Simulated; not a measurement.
# LiMg107O108: results and run times by method

The system is a supercell of composition LiMg107O108 with a charge of −1 per cell. A run at the HSE06 level (216 atoms, 1×1×1 shifted k mesh) took 2.5 min, on one NVIDIA GB200 GPU and 8 threads of an Arm Neoverse V2.

Cell: 216 atoms, edges of 12.643 Å, angles of 90°, 9.36 Å³ per atom. Single point with forces, populations and analysis of states, computed with an electronic-structure code. Settings: plane waves to 420 eV with PAW; a 1×1×1 shifted k mesh; no spin polarisation; symmetry off. HSE06 took 2.5 min on one NVIDIA GB200 GPU and 8 threads of an Arm Neoverse V2. Result: gap 6.94 eV, largest force 0.060 eV/Å.

Starting cell: 216 atoms, edges of 12.643 Å, angles of 90°, 9.36 Å³ per atom. Its atoms' positions may differ from those above. Relaxation of the atoms, run with an electronic-structure code. Further output: populations. Settings: plane waves to 420 eV with PAW; a 1×1×1 shifted k mesh; no spin polarisation; symmetry off. PBEsol took 15 s on one NVIDIA GB300 GPU and 32 threads of an Arm Neoverse V2. Result: gap 5.10 eV.

The HSE06 run was launched with `dft run in.yaml --threads 8 --pin off --max-ram 118750MiB --runs-dir r --events-out ev --progress --plain --backend cuda --devices 0, --max-vram 170GiB`.

Each time is the wall time of a single run on a host shared with other jobs, which makes it rough. Other jobs may have used the GPU too. The program was a development build of December 2026, and later builds may differ in speed. Gaps lie between the cell's highest filled and lowest empty level on the k mesh. Results belong to these settings; their convergence is not shown here.
